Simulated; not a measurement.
# Hf15Si16O64 at 2 levels of theory: results, times and hardware

The system is a supercell of composition Hf15Si16O64. A run at the r²SCAN level (95 atoms, 1×1×1 k mesh) took 11 s, on one NVIDIA H100 GPU and 4 threads of an AMD EPYC 7R13 (Zen 3). Every run below took under a minute.

Cell: 95 atoms, edges of 11.159 Å, angles of 106.9°, 106.9° and 114.8°, 11.19 Å³ per atom. Single points with forces, run with an electronic-structure code. Settings: a 1×1×1 k mesh; spin-polarised; total moment held. Each one ran with one NVIDIA H100 GPU and 4 threads of an AMD EPYC 7R13 (Zen 3).

| Method | Basis | Gap (eV) | Largest force (eV/Å) | Net moment (μB) | Wall time | Notes |
| --- | --- | --- | --- | --- | --- | --- |
| PBE | PAW (an earlier set), 420 eV | 0.06 | 0.007 | 2.00 | 3.7 s | started from an earlier run |
| r²SCAN | PAW (an earlier set), 500 eV | 0.02 | 0.952 | 2.00 | 11 s |  |

No ratio is drawn from the two times, since the runs differ in settings.

Times are wall-clock times, each measured once on a host shared with other jobs, which makes it rough. Other jobs may have used the GPU too. The program was a development build of December 2026, and later builds may differ in speed. With spin, its times can include a search for a lower state. Gaps lie between the cell's highest filled and lowest empty level on the k mesh. The 1×1×1 mesh is coarse, and a denser one would cost more. Results belong to these settings; their convergence is not shown here.
